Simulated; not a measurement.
# HfZrO4: results and run times by method

HfZrO4 has 6 atoms, and is taken here with a charge of −1 and with spin multiplicity 2. A run at the PBE0-D4/def2-TZVPD level (243 basis functions) took 11 s, on 4 threads of an Arm Neoverse V1. Every run below took under a minute.

Neighbour distances: Hf–Zr 2.99 Å, Hf–O 1.77 to 1.98 Å, Zr–O 1.75 to 1.99 Å. Single points, run with an electronic-structure code. Settings: def2-TZVPD (243 functions); unrestricted; no search from other starts; core potential. Each run used 4 threads of an Arm Neoverse V1.

| Method | Energy (hartree) | Wall time | Notes |
| --- | --- | --- | --- |
| PBE-D4 | −396.19913 | 6.5 s | started from an earlier run |
| r²SCAN-D4 | −396.35776 | 16 s | started from an earlier run |
| PBE0-D4 | −396.09413 | 11 s |  |

No ratio to PBE-D4 is drawn for r²SCAN-D4 or PBE0-D4, because of different settings or a start from an earlier run. The highest filled level lies above zero in at least one run, where the extra charge is then held only by the finite basis.

The PBE0-D4 run was launched with `dft run in.yaml --threads 4 --pin off --events-out ev --progress --plain --max-ram 8704MiB`.

Times are wall-clock times, each measured once on a host shared with other jobs, which makes it rough. The program was a development build of December 2026, and later builds may differ in speed. The results hold for the settings shown, and need not be converged.
